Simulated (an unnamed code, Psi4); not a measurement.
# The cost of calculations on C2HF5

C2HF5 has 8 atoms, and is taken here with a charge of −1 and with spin multiplicity 2. A run at the PBE0/def2-SVPD level (163 basis functions) needed 6.9 s in the unnamed code, on 2 threads of an Intel Xeon Platinum 8259CL (Cascade Lake).

Neighbour distances: C–F 1.34 to 1.36 Å, C–C 1.54 Å, C–H 1.11 Å. Single point, run with the unnamed code. Settings: def2-SVPD (163 functions); unrestricted; no search from other starts. PBE0 took 6.9 s on 2 threads of an Intel Xeon Platinum 8259CL (Cascade Lake). Result: energy −575.01238 hartree.

Another geometry was used too. Neighbour distances: C–F 1.34 to 1.36 Å, C–C 1.55 Å, C–H 1.11 Å. Single point, computed with Psi4 1.11. Settings: def2-SVPD (163 functions); unrestricted; density fitting; PBE. Result: energy −575.02715 hartree.

The highest filled level lies above zero in at least one run, where the extra charge is then held only by the finite basis.

The PBE0 run was launched with `dft run input.yaml --threads 2 --pin off --max-ram 4350MiB --events-out events.jsonl --progress --plain --runs-dir runs`.

Times are wall-clock times, each measured once on a host shared with other jobs, which makes it rough. The unnamed code was a development build of December 2026, and later builds may differ in speed. Results belong to these settings; their convergence is not shown here.
